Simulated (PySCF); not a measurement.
**C₃H₉B (SMILES CBCC): density, localisation and related maps**

```xyz
13

C     1.2211    0.6745   -0.0762
B     0.5577   -0.7026    0.2460
C    -0.9755   -0.9269    0.4805
C    -1.9093    0.2758    0.4507
H     2.2504    0.7722    0.3005
H     0.6323    1.5627    0.1963
H     1.3142    0.6832   -1.1825
H     1.2671   -1.6917    0.2632
H    -1.2920   -1.6950   -0.2537
H    -1.0609   -1.4733    1.4416
H    -2.9599   -0.0066    0.6207
H    -1.6418    1.0141    1.2232
H    -1.8651    0.7976   -0.5185
```

Geometry: PBE0-D3(BJ)/def2-SVP.

These are results of PBE0/def2-SVP (PySCF), not measurements.

[The picture that belongs here is missing.]

Figure 1. (a) electron density; (b) ELF on the plane of atoms C1, B2 and H8. Grey discs cover the atomic cores in the ELF map.

What does the map show?

- The plane passes through C, B and H nuclei.
- C–C (1.52 Å): ρ at the midpoint is about 1.6 e/Å³; the ELF peaks at about 0.95 between the atoms; a covalent bond.
- C–B (1.56 Å): the density is about 1.4 e/Å³ at the midpoint; the ELF peaks at about 1 between the atoms, as expected for a shared electron pair.
- C–H (1.10 Å): ρ at the midpoint is about 1.9 e/Å³; the ELF climbs to about 1 towards the hydrogen, as it does in any bond to H: a covalent bond by its length.
- B–H (1.22 Å): ρ at the midpoint is about 1.2 e/Å³; the ELF climbs to about 1 towards the hydrogen; a covalent bond by its length.

[The picture that belongs here is missing.]

Figure 2. Isosurface of the ELF at 0.8 (green), seen at a tilt. Core shells and regions of very low density are left out.

Describe the localisation domains.

The ELF exceeds this value in two regions between bonded B–C atoms (shared pairs), one region between bonded C–C atoms (shared pairs) and nine regions around hydrogen nuclei.

[The picture that belongs here is missing.]

Figure 3. The molecular electrostatic potential painted on the density surface at 0.001 e/bohr³, seen at a tilt and from behind; the colour scale runs from red (negative) to blue (positive). The bare structure is drawn below in the same view.

Describe the electrostatic potential map.

The most negative region (about −0.4 V) lies over H8, the most positive (about +0.7 V) over B2.

How polar is the molecule by this calculation?

Its dipole moment is 0.43 D.

[The picture that belongs here is missing.]

Figure 4. The HOMO at ±0.1 Å⁻³ᐟ² (yellow and cyan are the two phases), seen from one side.

Describe this orbital and give its energy.

Its weight (Hirshfeld) is mainly on C3 (30 %), B2 (25 %), H8 (10 %), C4 (10 %), H11 (5 %) and C1 (5 %). Its energy is −8.33 eV.

Cost: the PBE0/pcSseg-1 NMR shielding run behind this (13 atoms in its input) took 9.2 s of wall time on one thread (processor not recorded).
